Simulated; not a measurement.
# Timings for CHFSi: PBE, PBE0 and more

CHFSi (SMILES FC#[SiH]) has 4 atoms, and is taken here as neutral and with spin multiplicity 1. A run at the PBE0-D4/def2-TZVPP level (118 basis functions) finished in 2.0 s, on 2 threads of an Intel Xeon at 2.5 GHz. Every run below took under ten seconds.

Neighbour distances: Si–C 1.76 Å, C–F 1.33 Å, Si–H 1.49 Å. The geometry need not be a minimum. Single points with forces, run with an electronic-structure code. Settings: def2-TZVPP (118 functions). Each run used 2 threads of an Intel Xeon at 2.5 GHz.

| Method | Energy (hartree) | HOMO–LUMO gap (eV) | Dipole (D) | Wall time |
| --- | --- | --- | --- | --- |
| PBE-D4 | −427.61435 | – | 2.65 | 1.6 s |
| r²SCAN-D4 | −427.80056 | – | 2.82 | 2.9 s |
| PBE0-D4 | −427.62227 | 3.11 | 3.08 | 2.0 s |
| ωB97M-V | −427.82567 | – | 3.27 | 4.9 s |

With matching settings and hardware, r²SCAN-D4 took about 1.9 times as long as PBE-D4, and ωB97M-V about 3.1 times.

The PBE0-D4 run was launched with `dft run in.yaml --threads 2 --pin off --events-out ev --progress --plain --max-ram 3481MiB`.

Times are wall-clock times, each measured once on a host shared with other jobs, which makes it rough. The times of the program are those of a development build of December 2026. Unless noted, its times include a search for a lower state from other starts. The results hold for the settings shown, and need not be converged.
